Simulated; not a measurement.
How long does r²SCAN take for C5H6ClFGe?

C5H6ClFGe (SMILES C#CC1C[C]1(F)[GeH2][Cl]) has 14 atoms, and is taken here as neutral and with spin multiplicity 1. A run at the r²SCAN-D4/def2-SVP level (164 basis functions) finished in 2.5 s, on 4 threads of an Arm Neoverse V2.

Neighbour distances include: Ge–Cl 2.10 Å, Ge–C 1.98 Å, C–F 1.38 Å, C–C 1.20 to 1.51 Å. Single points, run with an electronic-structure code. Hardware for each run: 4 threads of an Arm Neoverse V2.

Method     Basis                     Energy (hartree)  Wall time  Notes
r²SCAN-D4  def2-SVP (164 functions)  −2830.29660       2.5 s      no search from other starts
HF         STO-3G (63 functions)     −2794.84133       0.30 s

No ratio is drawn from the two times, since the runs differ in settings.

The r²SCAN-D4/def2-SVP run was launched with:
    dft run input.yaml --threads 4 --pin off --max-ram 7830MiB --events-out events.jsonl --progress --plain --runs-dir runs

Each time is the wall time of a single run on a shared host, where other jobs can slow it. The times of the program are those of a development build of December 2026. Unless noted, its times include a search for a lower state from other starts. The results hold for the settings shown, and need not be converged.
